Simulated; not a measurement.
# What PBE and CCSD(T) cost for C2H7B4F

C2H7B4F has 14 atoms, and is taken here as neutral and with spin multiplicity 1. A run at the CCSD(T)/def2-SVP level (133 basis functions) finished in 18 s, on 4 threads of an Arm Neoverse V1, building on an earlier run. Every run below took under a minute.

Neighbour distances include: B–F 1.34 Å, C–C 1.42 Å, B–C 1.53 to 1.75 Å, B–B 1.74 to 1.80 Å. Single points, run with an electronic-structure code. Settings: no search from other starts; started from an earlier run. Hardware for each run: 4 threads of an Arm Neoverse V1.

| Method | Basis | Energy (hartree) | Correlation energy (hartree) | HOMO–LUMO gap (eV) | Dipole (D) | Wall time | Notes |
| --- | --- | --- | --- | --- | --- | --- | --- |
| PBE-D4 | def2-TZVP (259 functions) | −279.46913 | – | 5.13 | 1.94 | 3.6 s | also forces |
| r²SCAN-D4 | def2-TZVP (259 functions) | −279.67661 | – | 5.52 | – | 5.5 s |  |
| CAM-B3LYP-D4 | def2-TZVP (259 functions) | −279.68236 | – | 9.50 | – | 4.2 s |  |
| HSE06-D4 | def2-TZVP (259 functions) | −279.49004 | – | 6.36 | – | 4.0 s |  |
| PBE0-D4 | def2-TZVP (259 functions) | −279.50756 | – | 7.14 | – | 4.2 s |  |
| MP2 | def2-TZVP (259 functions) | −279.11725 | −1.01625 | – | – | 4.2 s | 7 frozen orbitals |
| CCSD(T) | def2-SVP (133 functions) | −278.71620 | −0.92359 | – | – | 18 s | 7 frozen orbitals |

No ratio to PBE-D4/def2-TZVP is drawn for the higher levels, since the runs differ in settings.

The CCSD(T)/def2-SVP run was launched with `dft run in.yaml --threads 4 --pin off --events-out ev --progress --plain --max-ram 4787MiB`.

Each time is the wall time of a single run on a host shared with other jobs, which makes it rough. The program was a development build of December 2026, and later builds may differ in speed. The results hold for the settings shown, and need not be converged.
